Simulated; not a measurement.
# How long does r²SCAN take for Co16O?

The system is a slab of composition Co16O. A run at the r²SCAN level (17 atoms, 6×6×1 k mesh) needed 13 s, on one NVIDIA H100 GPU and 2 threads of an AMD EPYC 7R13 (Zen 3). Every run below took under five minutes.

Cell: 17 atoms, edges of 5.020, 5.020 and 22.607 Å, angles of 90°, 90° and 60°. Single points with forces, run with an electronic-structure code. Settings: a 6×6×1 k mesh; spin-polarised. Hardware for each run: one NVIDIA H100 GPU and 2 threads of an AMD EPYC 7R13 (Zen 3).
- LDA (plane waves to 420 eV with PAW): 65 s; no gap, largest force 1.157 eV/Å, net moment 27.14 μB
- PBE (plane waves to 420 eV with PAW): 12 s; no gap, largest force 0.692 eV/Å, net moment 27.22 μB
- r²SCAN (plane waves to 500 eV with PAW): 13 s; no gap, net moment 29.11 μB

No ratio to PBE is drawn for r²SCAN, since the runs differ in settings. The forces show that the atoms are well away from equilibrium.

Times are wall-clock times, each measured once on a shared host, where other jobs can slow it. Other jobs may have used the GPU too. The program was a development build of December 2026, and later builds may differ in speed. Results belong to these settings; their convergence is not shown here.
